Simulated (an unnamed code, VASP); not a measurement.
Na2ZnSe2: results and run times by method

The system is a crystal of composition Na2ZnSe2. A relaxation of cell and atoms at the r²SCAN+rVV10 level (10 atoms, 6×6×6 k mesh) needed 1.8 min in the unnamed code, on 4 threads of an Arm Neoverse V2.

Starting cell: 10 atoms, space group Ibam, edges of 7.350 Å, angles of 126.8°, 75.1° and 131.2°, 23.31 Å³ per atom. Relaxation of cell and atoms, computed with the unnamed code. Further output: fields on a grid. Settings: plane waves to 500 eV with PAW; a 6×6×6 k mesh; no spin polarisation. r²SCAN+rVV10 took 1.8 min on 4 threads of an Arm Neoverse V2. Result: relaxed volume 23.13 Å³/atom, gap 2.54 eV.

The cell is the same as at the start above. Single point with forces and stress, run with VASP 6.6.1. Settings: plane waves to 500 eV with PAW (Na_pv, Se, Zn); a 6×6×6 k mesh; no spin polarisation; PBEsol. Result: gap 1.83 eV, pressure 0.1 GPa, largest force 0.029 eV/Å.

The r²SCAN+rVV10 run was launched with:
    dft run input.yaml --threads 4 --pin off --max-ram 4608MiB --backend cpu --events-out ev --progress --plain --runs-dir out

Times are wall-clock times, each measured once on a host shared with other jobs, which makes it rough. The unnamed code was a development build of December 2026, and later builds may differ in speed. Gaps are read on the k mesh, which can miss the band edges. Results belong to these settings; their convergence is not shown here.
